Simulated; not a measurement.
# Timings for B2SiH2OF: HF and r²SCAN

B2SiH2OF has 7 atoms, and is taken here as neutral and with spin multiplicity 2. A run at the r²SCAN-D4/def2-SVP level (84 basis functions) needed 9.3 s, on 1 thread of an Arm Neoverse N1. Every run below took under ten seconds.

Neighbour distances include: Si–O 1.67 Å, B–Si 1.90 to 2.30 Å, B–F 1.33 Å, B–O 1.43 Å. Single points, computed with an electronic-structure code. Settings: unrestricted. Hardware for each run: 1 thread of an Arm Neoverse N1.

| Method | Basis | Energy (hartree) | Wall time | Notes |
| --- | --- | --- | --- | --- |
| r²SCAN-D4 | def2-SVP (84 functions) | −515.09184 | 9.3 s | no search from other starts |
| HF | STO-3G (31 functions) | −507.39995 | 0.81 s |  |

No cost ratio is given, since the runs differ in settings.

The r²SCAN-D4/def2-SVP run was launched with `dft run input.yaml --threads 1 --pin off --max-ram 2610MiB --events-out events.jsonl --progress --plain --runs-dir runs`.

Each time is the wall time of a single run on a shared host, where other jobs can slow it. The times of the program are those of a development build of December 2026. Unless noted, its times include a search for a lower state from other starts. Results belong to these settings; their convergence is not shown here.
